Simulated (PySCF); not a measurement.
# NdNH6O3: results and run times by method

NdNH6O3 has 11 atoms, and is taken here as neutral and with spin multiplicity 1. A run at the CAM-B3LYP level (119 basis functions) took 5.9 s in PySCF, on 2 threads of an AMD EPYC 9R45 (Zen 5), building on an earlier run.

Neighbour distances: Nd–O 2.13 Å, Nd–N 2.61 Å, O–H 0.96 Å, N–H 1.02 Å. Single points with forces, computed with PySCF 2.14.0. Settings: Nd lcecp-1-SVP with ECP49, O def2-SVP, H def2-SVP, N def2-SVP (119 functions); density fitting; 3 f electrons in the core, outside the multiplicity; started from an earlier run. Each one ran with 2 threads of an AMD EPYC 9R45 (Zen 5).
- HF: 2.3 s; energy −316.00387 hartree, HOMO–LUMO gap 12.79 eV, dipole 4.35 D
- CAM-B3LYP: 5.9 s; energy −317.82188 hartree, HOMO–LUMO gap 8.71 eV, dipole 4.27 D

No cost ratio is given, because of a start from an earlier run.

The CAM-B3LYP run was launched with `OMP_NUM_THREADS=2 python run.py`.

Times are wall-clock times, each measured once on a host shared with other jobs, which makes it rough. The results hold for the settings shown, and need not be converged.
